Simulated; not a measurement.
Timings for La2Ni4Ge3P: PBE, r²SCAN and more

The system is a crystal of composition La2Ni4Ge3P. A relaxation of cell and atoms at the r²SCAN level (10 atoms, 12×12×6 k mesh) took 21 min, on 4 threads of an Arm Neoverse V1.

Starting cell: 10 atoms, space group P4mm, edges of 4.135, 4.135 and 9.800 Å, angles of 90°, 16.76 Å³ per atom. Relaxations of cell and atoms, run with an electronic-structure code. Further output: DOS and fields on a grid. Settings: a 12×12×6 k mesh; no spin polarisation.

Method  Basis        Relaxed volume (Å³/atom)  Gap (eV)  Wall time  Hardware
PBE     PAW, 420 eV  17.09                     none      11 min     4 threads, Arm Neoverse V1
PBEsol  PAW, 420 eV  16.37                     none      9.2 min    4 threads, Arm Neoverse V2
r²SCAN  PAW, 500 eV  16.83                     none      21 min     4 threads, Arm Neoverse V1

No ratio to PBE is drawn for r²SCAN, since the runs differ in settings.

The r²SCAN run was launched with:
    dft run input.yaml --threads 4 --pin off --max-ram 12288MiB --backend cpu --events-out ev --progress --plain --runs-dir out

Times are wall-clock times, each measured once on a host shared with other jobs, which makes it rough. The times of the program are those of a development build of December 2026. The results hold for the settings shown, and need not be converged.
